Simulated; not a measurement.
# What PBE and PBE0 cost for WH6F2

WH6F2 has 9 atoms, and is taken here as neutral and with spin multiplicity 1. A geometry optimisation at the PBE0-D4/def2-SVPD level (129 basis functions) took 13 s, on 4 threads of an Intel Xeon Platinum 8488C (Sapphire Rapids). Every run below took under a minute.

Neighbour distances at the start: W–F 1.83 Å, W–H 1.68 to 1.71 Å, F–H 0.93 Å. No bond of normal length joins WH5F and HF, which come within 1.86 Å. Geometry optimisation, run with an electronic-structure code. Settings: def2-SVPD (129 functions); core potential. PBE0-D4 took 13 s on 4 threads of an Intel Xeon Platinum 8488C (Sapphire Rapids). Result: energy −270.00790 hartree, dipole 1.70 D.

Neighbour distances at the start: W–F 1.87 Å, W–H 1.66 to 1.72 Å, F–H 0.93 Å. No bond of normal length joins WH5F and HF, which come within 1.86 Å. Geometry optimisation, computed with an electronic-structure code. Settings: def2-SVP (90 functions); core potential. PBE took 27 s on 2 threads of an Arm Neoverse V1. Result: energy −270.03645 hartree, dipole 0.94 D.

The PBE0-D4/def2-SVPD run was launched with `dft run input.yaml --threads 4 --pin off --max-ram 5120MiB --backend cpu --events-out ev --progress --plain --runs-dir out`.

Times are wall-clock times, each measured once on a shared host, where other jobs can slow it. The times of the program are those of a development build of December 2026. Unless noted, its times include a search for a lower state from other starts. Results belong to these settings; their convergence is not shown here.
